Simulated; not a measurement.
# C12H18NiO4 at 6 levels of theory: results, times and hardware

C12H18NiO4 has 35 atoms, and is taken here with a charge of −1 and with spin multiplicity 2. A run at the PBE-QIDH/def2-TZVP level (649 basis functions) needed 50 s, on one NVIDIA H100 GPU and 2 threads of an AMD EPYC 7R13 (Zen 3), building on an earlier run.

Neighbour distances: Ni–O 1.91 Å, C–O 1.28 Å, C–C 1.42 to 1.52 Å, C–H 1.10 to 1.11 Å. Single points, run with an electronic-structure code. Settings: def2-TZVP (649 functions); unrestricted; no search from other starts; density fitting. Each one ran with one NVIDIA H100 GPU and 2 threads of an AMD EPYC 7R13 (Zen 3).

| Method | Energy (hartree) | Wall time | Notes |
| --- | --- | --- | --- |
| PBE-D4 | −2276.63798 | 13 s | started from an earlier run |
| r²SCAN-D4 | −2277.34831 | 19 s | started from an earlier run |
| PBE0-D4 | −2276.65199 | 17 s |  |
| r²SCAN0-D4 | −2277.17883 | 16 s | started from an earlier run |
| ωB97M-V | −2277.35197 | 27 s | started from an earlier run |
| PBE-QIDH | −2276.26649 | 50 s | 21 frozen orbitals; started from an earlier run |

No ratio to PBE-D4 is drawn for the higher levels, because of different settings or a start from an earlier run. The highest filled level lies above zero in at least one run, where the extra charge is then held only by the finite basis. ⟨S²⟩ of the unrestricted determinant reaches 1.86, against 0.75 for a pure spin state.

The PBE-QIDH run was launched with `dft run in.yaml --threads 2 --pin off --events-out ev --progress --plain --max-ram 31744MiB --backend cuda --devices 0, --max-vram 18GiB`.

Each time is the wall time of a single run on a shared host, where other jobs can slow it. Other jobs may have used the GPU too. The program was a development build of December 2026, and later builds may differ in speed. Results belong to these settings; their convergence is not shown here.
